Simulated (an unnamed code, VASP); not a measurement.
# What r²SCAN cost for LiBO2

The system is a crystal of composition LiBO2. A run at the r²SCAN level (8 atoms, 6×6×6 k mesh) needed 8.7 s in the unnamed code, on 1 thread of an Arm Neoverse V2.

Starting cell: 8 atoms, space group I-42d, edges of 4.401 Å, angles of 123.3°, 123.3° and 84.3°, 7.12 Å³ per atom. Relaxation of cell and atoms, run with VASP 6.6.1. Settings: plane waves to 750 eV with PAW (B, Li_sv, O); a 6×6×6 k mesh; no spin polarisation; PBE. Result: relaxed volume 7.32 Å³/atom, gap 7.32 eV.

A busy host probably lengthened the run of PBE.

Another cell: 8 atoms, space group I-42d, edges of 4.178, 4.178 and 4.386 Å, angles of 61.6°, 61.6° and 90°, 7.07 Å³ per atom. Single point with forces and stress, run with the unnamed code. Settings: plane waves to 500 eV with PAW; a 6×6×6 k mesh; no spin polarisation. r²SCAN took 8.7 s on 1 thread of an Arm Neoverse V2. Result: gap 8.16 eV, pressure 2.2 GPa, largest force 0.167 eV/Å.

The r²SCAN run was launched with `dft run input.yaml --threads 1 --pin off --max-ram 2560MiB --backend cpu --events-out ev --progress --plain --runs-dir out`.

Times are wall-clock times, each measured once on a shared host, where other jobs can slow it. The unnamed code was a development build of December 2026, and later builds may differ in speed. Gaps are read on the k mesh, which can miss the band edges. Results belong to these settings; their convergence is not shown here.
